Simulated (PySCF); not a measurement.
# Timings for CH2OSm: HF and r²SCAN

CH2OSm has 5 atoms, and is taken here with a charge of +2 and with spin multiplicity 1. A run at the r²SCAN level (69 basis functions) took 2.7 s in PySCF, on 2 threads of an Arm Neoverse V2, building on an earlier run.

Neighbour distances: Sm–O 2.36 Å, C–O 1.23 Å, C–H 1.11 Å. Single points with forces, run with PySCF 2.14.0. Settings: Sm lcecp-0-SVP with ECP52, O def2-SVP, C def2-SVP, H def2-SVP (69 functions); density fitting; 6 f electrons in the core, outside the multiplicity; started from an earlier run. Each run used 2 threads of an Arm Neoverse V2.

| Method | Energy (hartree) | HOMO–LUMO gap (eV) | Wall time |
| --- | --- | --- | --- |
| r²SCAN | −142.66572 | 4.50 | 2.7 s |
| HF | −141.78591 | 13.16 | 0.90 s |

No cost ratio is given, because of a start from an earlier run.

The r²SCAN run was launched with `OMP_NUM_THREADS=2 python run.py`.

Each time is the wall time of a single run on a host shared with other jobs, which makes it rough. Results belong to these settings; their convergence is not shown here.
